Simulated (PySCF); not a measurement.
# The cost of calculations on CH6Cl3NSi2

CH6Cl3NSi2 (SMILES [SiH3]N[SiH2]C(Cl)(Cl)Cl) has 13 atoms, and is taken here as neutral and with spin multiplicity 1. An NMR calculation at the PBE0/pcSseg-1 level (184 basis functions) took 65 s in PySCF, on 1 thread of an Intel Xeon at 2.5 GHz. Every run below took under five minutes.

Neighbour distances include: C–Cl 1.78 Å, Si–N 1.72 to 1.75 Å, Si–C 1.92 Å, Si–H 1.49 Å. NMR calculations, run with PySCF 2.14.0 (with in-house routines). Settings: pcSseg-1 (184 functions); density fitting. Each run used 1 thread of an Intel Xeon at 2.5 GHz.

| Method | Mean C shielding (ppm) | Mean H shielding (ppm) | HOMO–LUMO gap (eV) | Wall time | Notes |
| --- | --- | --- | --- | --- | --- |
| PBE0 | 70.9 | 27.14 | 6.84 | 65 s | continuum solvent, dichloromethane |
| ωB97X-D | 74.0 | 27.45 | 10.70 | 94 s |  |

No cost ratio is given, since the runs differ in settings.

Each time is the wall time of a single run on a host shared with other jobs, which makes it rough. Results belong to these settings; their convergence is not shown here.
